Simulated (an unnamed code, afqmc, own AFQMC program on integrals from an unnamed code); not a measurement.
# Timings for CW: PBE and more

CW has 2 atoms, and is taken here as neutral and with spin multiplicity 5, which need not be its ground state. A run at the AFQMC/CISD/def2-TZVP level (71 basis functions) finished in afqmc, on one NVIDIA H100 GPU and 2 threads of an AMD EPYC 7R13 (Zen 3), building on an earlier run.

Neighbour distances: W–C 1.70 Å. Single points, run with the unnamed code. Settings: unrestricted; core potential.

| Method | Basis | Energy (hartree) | Correlation energy (hartree) | Wall time | Hardware | Notes |
| --- | --- | --- | --- | --- | --- | --- |
| LDA | def2-SVP (46 functions) | −104.42721 | – | 2.7 s | 1 thread, Intel Xeon Platinum 8488C (Sapphire Rapids) |  |
| PBE | def2-SVP (46 functions) | −104.90851 | – | 2.0 s | 1 thread, Intel Xeon Platinum 8488C (Sapphire Rapids) |  |
| r²SCAN | def2-SVP (46 functions) | −104.93165 | – | 5.0 s | 1 thread, Intel Xeon Platinum 8488C (Sapphire Rapids) |  |
| HF | def2-SVP (46 functions) | −104.02549 | – | 2.0 s | 1 thread, Intel Xeon Platinum 8488C (Sapphire Rapids) |  |
| HSE06 | def2-SVP (46 functions) | −104.85262 | – | 1.9 s | 1 thread, Intel Xeon Platinum 8488C (Sapphire Rapids) |  |
| PBE0 | def2-SVP (46 functions) | −104.85464 | – | 1.9 s | 1 thread, Intel Xeon Platinum 8488C (Sapphire Rapids) |  |
| ωB97M-V | def2-SVP (46 functions) | −104.78832 | – | 7.5 s | 1 thread, Intel Xeon Platinum 8488C (Sapphire Rapids) |  |
| B2PLYP | def2-SVP (46 functions) | −104.66685 | – | 3.4 s | 1 thread, Intel Xeon Platinum 8488C (Sapphire Rapids) | 5 frozen orbitals |
| RPA@PBE | def2-SVP (46 functions) | −104.38145 | −0.39033 | 3.0 s | 1 thread, Intel Xeon Platinum 8488C (Sapphire Rapids) | 5 frozen orbitals |
| CCSD(T) | def2-SVP (46 functions) | −104.27505 | −0.24956 | 11 s | 1 thread, Intel Xeon Platinum 8488C (Sapphire Rapids) | 5 frozen orbitals |
| CCSD(T) | def2-QZVPP (138 functions) | −104.40188 | −0.31319 | 18 s | 1 × NVIDIA H100 + 2 threads, AMD EPYC 7R13 (Zen 3) | 5 frozen orbitals |
| CCSDT(Q) | def2-SVP (46 functions) | −104.27918 | −0.25369 | 43 s | 1 thread, Intel Xeon Platinum 8488C (Sapphire Rapids) | 5 frozen orbitals |

No ratio to PBE/def2-SVP is drawn for the higher levels, because of different hardware or settings or searches for a lower state. ⟨S²⟩ of the unrestricted determinant reaches 6.63, against 6.00 for a pure spin state. CCSDT(Q)/def2-SVP lies 4.13 millihartree below CCSD(T)/def2-SVP. The T1 diagnostic reaches 0.091, so coupled cluster is less dependable here than usual.

The geometry is the same as above. Single point, run with afqmc (an in-house AFQMC program). Settings: def2-TZVP (71 functions); unrestricted; 10 correlated electrons; integrals made beforehand; AFQMC/CISD (phaseless, with the CISD trial state; statistical error 0.27 millihartree) on one NVIDIA H100 GPU and 2 threads of an AMD EPYC 7R13 (Zen 3). Result: energy −104.36566 hartree.

Another geometry was used too. Neighbour distances: W–C 1.92 Å. Single points, computed with the unnamed code. Settings: unrestricted; core potential.

| Method | Basis | Energy (hartree) | Correlation energy (hartree) | Wall time | Hardware | Notes |
| --- | --- | --- | --- | --- | --- | --- |
| PBE | def2-TZVPP (87 functions) | −104.94948 | – | 14 s | 1 thread, AMD EPYC 7R13 (Zen 3) |  |
| MP2 | def2-SVP (46 functions) | −104.19751 | −0.15188 | 3.8 s | 1 thread, Arm Neoverse V1 | 5 frozen orbitals; also forces |

No ratio is drawn from the two times, since the runs differ in hardware and settings. ⟨S²⟩ of the unrestricted determinant reaches 7.37, against 6.00 for a pure spin state.

The AFQMC/CISD/def2-TZVP run was launched with `afqmc ham --method phaseless --trial cisd --walkers 3800 --populations 20 --least-time 60 --time-step 0.005 --steps-per-block 50 --equilibration-blocks 40 --max-blocks 4000 --target-error 0.00019 --factor-cut 1e-05 --start spin_pure --seed 8868 --release-times 0.24,0.51,0.99,1.62,2.4 --release-step 0.03 --release-every 3 --taylor-order 6`.

Times are wall-clock times, each measured once on a host shared with other jobs, which makes it rough. Other jobs may have used the GPU too. The unnamed code was a development build of December 2026, and later builds may differ in speed. Unless noted, its times include a search for a lower state from other starts. Results belong to these settings; their convergence is not shown here.
